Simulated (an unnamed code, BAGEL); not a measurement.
What HF and r²SCAN cost for C2H5BO

C2H5BO (SMILES BC=CO) has 9 atoms, and is taken here as neutral and with spin multiplicity 3, which need not be its ground state. A run at the r²SCAN-D4/def2-SVP level (81 basis functions) took 1.6 s in the unnamed code, on 2 threads of an Intel Xeon Platinum 8375C (Ice Lake). Every run below took under ten seconds.

Neighbour distances include: C–O 1.35 Å, C–C 1.34 Å, B–C 1.52 Å, O–H 0.96 Å. Single point, run with the unnamed code. Settings: def2-SVP (81 functions); unrestricted; no search from other starts. r²SCAN-D4 took 1.6 s on 2 threads of an Intel Xeon Platinum 8375C (Ice Lake). Result: energy −178.88895 hartree.

Another geometry was used too. Neighbour distances include: C–O 1.34 Å, C–C 1.35 Å, B–C 1.51 Å, O–H 0.96 Å. Single point, computed with BAGEL 1.2.2. Settings: 6-311+G** (118 functions); restricted open-shell; density fitting with qzvpp-jkfit. HF took 2.7 s on 1 thread of an Arm Neoverse V1. Result: energy −178.09180 hartree, dipole 2.79 D.

The r²SCAN-D4/def2-SVP run was launched with:
    dft run input.yaml --threads 2 --pin off --max-ram 5220MiB --events-out events.jsonl --progress --plain --runs-dir runs

Times are wall-clock times, each measured once on a shared host, where other jobs can slow it. The unnamed code was a development build of December 2026, and later builds may differ in speed. Results belong to these settings; their convergence is not shown here.
